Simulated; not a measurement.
# How long does r²SCAN take for LiPS2?

LiPS2 has 4 atoms, and is taken here as neutral and with spin multiplicity 1. A run at the r²SCAN-D4/def2-SVP level (63 basis functions) needed 2.0 s, on 1 thread of an Arm Neoverse V1.

Neighbour distances: S–S 2.01 Å, P–S 1.97 Å, Li–S 2.35 to 2.83 Å, Li–P 2.48 Å. Single points, computed with an electronic-structure code. Each run used 1 thread of an Arm Neoverse V1.
- r²SCAN-D4 (def2-SVP, 63 functions; no search from other starts): 2.0 s; energy −1144.84903 hartree
- HF (STO-3G, 32 functions): 0.20 s; energy −1130.62859 hartree

No ratio is drawn from the two times, since the runs differ in settings.

The r²SCAN-D4/def2-SVP run was launched with `dft run input.yaml --threads 1 --pin off --max-ram 2610MiB --events-out events.jsonl --progress --plain --runs-dir runs`.

Each time is the wall time of a single run on a shared host, where other jobs can slow it. The program was a development build of December 2026, and later builds may differ in speed. Unless noted, its times include a search for a lower state from other starts. Results belong to these settings; their convergence is not shown here.
